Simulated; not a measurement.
# BSiH2Cl2F at 2 levels of theory: results, times and hardware

BSiH2Cl2F (SMILES F[SiH](Cl)BCl) has 7 atoms, and is taken here as neutral and with spin multiplicity 1. A run at the r²SCAN-D4/def2-SVP level (92 basis functions) took 2.6 s, on 1 thread of an Intel Xeon Platinum 8259CL (Cascade Lake). Every run below took under ten seconds.

Neighbour distances include: Si–Cl 2.02 Å, Si–F 1.62 Å, B–Cl 1.69 Å, B–Si 1.97 Å. Single points, run with an electronic-structure code. Each one ran with 1 thread of an Intel Xeon Platinum 8259CL (Cascade Lake).

| Method | Basis | Energy (hartree) | HOMO–LUMO gap (eV) | Wall time | Notes |
| --- | --- | --- | --- | --- | --- |
| r²SCAN-D4 | def2-SVP (92 functions) | −1335.28826 | 3.79 | 2.6 s | no search from other starts |
| HF | STO-3G (39 functions) | −1318.43692 | – | 0.38 s |  |

No cost ratio is given, since the runs differ in settings.

The r²SCAN-D4/def2-SVP run was launched with `dft run input.yaml --threads 1 --pin off --max-ram 2610MiB --events-out events.jsonl --progress --plain --runs-dir runs`.

Each time is the wall time of a single run on a shared host, where other jobs can slow it. The times of the program are those of a development build of December 2026. Unless noted, its times include a search for a lower state from other starts. Results belong to these settings; their convergence is not shown here.
